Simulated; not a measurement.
# How long does r²SCAN take for V2SbAs3?

The system is a crystal of composition V2SbAs3. A run at the r²SCAN level (6 atoms, 10×10×4 k mesh) took 7.6 min, on 1 thread of an Intel Xeon Platinum 8375C (Ice Lake). Every run below took under ten minutes.

Cell: 6 atoms, space group P4mm, edges of 3.227, 3.227 and 10.375 Å, angles of 90°, 18.01 Å³ per atom. Single points with forces, stress, bands on a path, DOS, Bader charges, populations and fields on a grid, run with an electronic-structure code. Settings: a 10×10×4 k mesh; spin-polarised. Each run used 1 thread of an Intel Xeon Platinum 8375C (Ice Lake).
- PBE (plane waves to 420 eV with PAW; started from an earlier run): 3.1 min; no gap, pressure 0.0 GPa, largest force 0.003 eV/Å, net moment 0.34 μB
- r²SCAN (plane waves to 500 eV with PAW): 7.6 min; no gap, pressure 0.1 GPa, largest force 0.255 eV/Å, net moment 0.15 μB

No cost ratio is given, since the runs differ in settings.

The r²SCAN run was launched with `dft run input.yaml --threads 1 --pin off --max-ram 2560MiB --backend cpu --events-out ev --progress --plain --runs-dir out`.

Each time is the wall time of a single run on a shared host, where other jobs can slow it. The program was a development build of December 2026, and later builds may differ in speed. With spin, its times can include a search for a lower state. Some runs may not have reached the lowest state. The results hold for the settings shown, and need not be converged.
